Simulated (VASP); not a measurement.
# Timings for La3Pd3Ge: PBE and HSE06

The system is a crystal of composition La3Pd3Ge. A run at the HSE06 level (7 atoms, 2×2×2 k mesh) took 21 min in VASP, with 1 MPI rank on an AMD EPYC (Zen 5).

Cell: 7 atoms, space group Pm-3m, edges of 5.601 Å, angles of 90°, 25.11 Å³ per atom. Single points, computed with VASP 6.6.1. Settings: no spin polarisation.

| Method | Basis | k mesh | Gap (eV) | Pressure (GPa) | Wall time | Hardware |
| --- | --- | --- | --- | --- | --- | --- |
| PBE | PAW (Ge_d, La, Pd), 520 eV | 3×3×3 | none | 12.9 | 3.0 min | 1 MPI rank, Intel Xeon Platinum 8259CL (Cascade Lake) |
| HSE06 | PAW (Ge_d, La, Pd), 410 eV | 2×2×2 | none | 16.8 | 21 min | 1 MPI rank, AMD EPYC (Zen 5) |

No ratio is drawn from the two times, since the runs differ in hardware and settings. The time of HSE06 includes a first step with PBE, which took 40 s.

Each step of the HSE06 run was launched with `mpirun -np 1 vasp_std > vasp.out`.

Each time is the wall time of a single run on a host shared with other jobs, which makes it rough. The 2×2×2 mesh is coarse, and a denser one would cost more. Results belong to these settings; their convergence is not shown here.
